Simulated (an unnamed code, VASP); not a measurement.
# Ta3Si: results and run times by method

The system is a crystal of composition Ta3Si. A relaxation of cell and atoms at the r²SCAN level (4 atoms, 12×12×12 k mesh) finished in 28 s in the unnamed code, on 1 thread of an Intel Xeon 6975P-C (Granite Rapids).

Starting cell: 4 atoms, space group Fm-3m, edges of 4.541 Å, angles of 60°, 16.56 Å³ per atom. Relaxation of cell and atoms, run with the unnamed code. Settings: plane waves to 500 eV with PAW; a 12×12×12 k mesh; no spin polarisation. r²SCAN took 28 s on 1 thread of an Intel Xeon 6975P-C (Granite Rapids). Result: relaxed volume 16.57 Å³/atom, no gap.

Starting cell: 4 atoms, space group Fm-3m, edges of 4.521 Å, angles of 60°, 16.33 Å³ per atom. Relaxation of cell and atoms, computed with VASP 6.6.1. Settings: plane waves to 600 eV with PAW (Si, Ta_pv); a 12×12×12 k mesh; no spin polarisation; PBEsol with 1 MPI rank on an Intel Xeon 6975P-C (Granite Rapids). Result: relaxed volume 16.37 Å³/atom, no gap.

A busy host probably lengthened the run of PBEsol.

The r²SCAN run was launched with `dft run input.yaml --threads 1 --pin off --max-ram 2560MiB --backend cpu --events-out ev --progress --plain --runs-dir out`.

Each time is the wall time of a single run on a shared host, where other jobs can slow it. The unnamed code was a development build of December 2026, and later builds may differ in speed. Results belong to these settings; their convergence is not shown here.
